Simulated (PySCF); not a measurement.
# GdNH3F3 at 2 levels of theory: results, times and hardware

GdNH3F3 has 8 atoms, and is taken here as neutral and with spin multiplicity 1. A run at the CAM-B3LYP level (104 basis functions) finished in 6.2 s in PySCF, on 2 threads of an Arm Neoverse V2, building on an earlier run. Every run below took under ten seconds.

Neighbour distances: Gd–F 2.06 Å, Gd–N 2.54 Å, N–H 1.02 Å. Single points with forces, run with PySCF 2.14.0. Settings: Gd lcecp-1-SVP with ECP53, F def2-SVP, N def2-SVP, H def2-SVP (104 functions); density fitting; 7 f electrons in the core, outside the multiplicity; started from an earlier run. Each run used 2 threads of an Arm Neoverse V2.

| Method | Energy (hartree) | HOMO–LUMO gap (eV) | Dipole (D) | Wall time |
| --- | --- | --- | --- | --- |
| PBE | −391.67219 | 5.87 | 5.62 | 5.2 s |
| CAM-B3LYP | −391.88607 | 10.67 | 5.71 | 6.2 s |

No cost ratio is given, because of a start from an earlier run.

The CAM-B3LYP run was launched with `OMP_NUM_THREADS=2 python run.py`.

Each time is the wall time of a single run on a host shared with other jobs, which makes it rough. Results belong to these settings; their convergence is not shown here.
